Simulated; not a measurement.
# BaPbO3 at 3 levels of theory: results, times and hardware

The system is a crystal of composition BaPbO3. A run at the r²SCAN level (10 atoms, 6×6×6 k mesh) needed 18 s, on 1 thread of an Intel Xeon 6975P-C (Granite Rapids). Every run below took under five minutes.

Cell: 10 atoms, space group R-3c, edges of 6.102 Å, angles of 60.9°, 16.41 Å³ per atom. Single points with forces and stress, run with an electronic-structure code. Settings: a 6×6×6 k mesh; no spin polarisation. Each run used 1 thread of an Intel Xeon 6975P-C (Granite Rapids).
- PBE (plane waves to 420 eV with PAW): 8.7 s; gap 0.26 eV, pressure 0.0 GPa, largest force 0.010 eV/Å
- r²SCAN (plane waves to 500 eV with PAW): 18 s; gap 0.38 eV, pressure −4.1 GPa, largest force 0.153 eV/Å

No ratio is drawn from the two times, since the runs differ in settings.

Starting cell: 10 atoms, space group R-3c, edges of 6.007 Å, angles of 61°, 15.66 Å³ per atom. Relaxation of cell and atoms, run with an electronic-structure code. Settings: plane waves to 500 eV with PAW; a 6×6×6 k mesh; no spin polarisation. r²SCAN+rVV10 took 63 s on 4 threads of an Arm Neoverse V1. Result: relaxed volume 15.60 Å³/atom, gap 0.38 eV.

The r²SCAN run was launched with `dft run input.yaml --threads 1 --pin off --max-ram 2560MiB --backend cpu --events-out ev --progress --plain --runs-dir out`.

Times are wall-clock times, each measured once on a shared host, where other jobs can slow it. The times of the program are those of a development build of December 2026. Gaps are read on the k mesh, which can miss the band edges. Results belong to these settings; their convergence is not shown here.
